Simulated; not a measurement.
# What r²SCAN and CCSD(T) cost for C3HBr2NO

C3HBr2NO (SMILES Brc1cnc(Br)o1) has 8 atoms, and is taken here as neutral and with spin multiplicity 1. A run at the CCSD(T)/def2-SVP level (139 basis functions) finished in 1.8 min, on 2 threads of an Arm Neoverse N1. Every run below took under five minutes.

Neighbour distances include: C–Br 1.86 Å, C–O 1.36 to 1.37 Å, C–N 1.29 to 1.39 Å, C–C 1.36 Å. Single points, run with an electronic-structure code. Hardware for each run: 2 threads of an Arm Neoverse N1.
- MP2 (def2-TZVPP, 265 functions; 23 frozen orbitals): 29 s; energy −5389.81722 hartree, correlation energy −1.44291 hartree
- CCSD(T) (def2-SVP, 139 functions; 23 frozen orbitals): 1.8 min; energy −5388.69614 hartree, correlation energy −1.23953 hartree

No ratio is drawn from the two times, since the runs differ in settings.

Another geometry was used too. Neighbour distances include: C–Br 1.84 to 1.85 Å, C–O 1.34 to 1.36 Å, C–N 1.29 to 1.36 Å, C–C 1.36 Å. Single point, computed with an electronic-structure code. Settings: def2-SVP (139 functions); no search from other starts. r²SCAN-D4 took 6.6 s on 2 threads of an Arm Neoverse N1. Result: energy −5392.22372 hartree, HOMO–LUMO gap 4.70 eV.

The CCSD(T)/def2-SVP run was launched with `dft run input.yaml --threads 2 --pin off --max-ram 5220MiB --events-out events.jsonl --progress --plain --runs-dir runs`.

Times are wall-clock times, each measured once on a shared host, where other jobs can slow it. The times of the program are those of a development build of December 2026. Unless noted, its times include a search for a lower state from other starts. The results hold for the settings shown, and need not be converged.
